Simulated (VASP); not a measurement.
The cost of calculations on WSi2C3

The system is a crystal of composition WSi2C3. A run at the HSE06 level (6 atoms, 8×8×4 k mesh) needed 27 min in VASP, with 8 MPI ranks on an Intel Xeon Platinum 8488C (Sapphire Rapids).

Cell: 6 atoms, space group P3m1, edges of 3.015, 3.015 and 8.092 Å, angles of 90°, 90° and 120°, 10.61 Å³ per atom. Single points with forces and stress, computed with VASP 6.6.1. Settings: plane waves to 520 eV with PAW (C, Si, W_sv); no spin polarisation.

Method  k mesh   Gap (eV)  Pressure (GPa)  Largest force (eV/Å)  Wall time  Hardware                                                  Notes
PBE     8×8×4    0.86      0.0             0.004                 14 s       8 MPI ranks, Intel Xeon Platinum 8488C (Sapphire Rapids)
r²SCAN  10×10×4  0.99      −3.3            0.305                 1.9 min    2 MPI ranks, Intel Xeon Platinum 8559C (Emerald Rapids)
HSE06   8×8×4    1.52      −6.5            0.213                 27 min     8 MPI ranks, Intel Xeon Platinum 8488C (Sapphire Rapids)  PRECFOCK = Fast

No ratio to PBE is drawn for r²SCAN or HSE06, since the runs differ in hardware or settings. The gap is 0.66 eV wider with HSE06 than with PBE. The time of HSE06 includes a first step with PBE, which took 12 s.

Each step of the HSE06 run was launched with:
    mpirun -np 8 vasp_std > vasp.out

Each time is the wall time of a single run on a shared host, where other jobs can slow it. Gaps are read on the k mesh, which can miss the band edges. The results hold for the settings shown, and need not be converged.
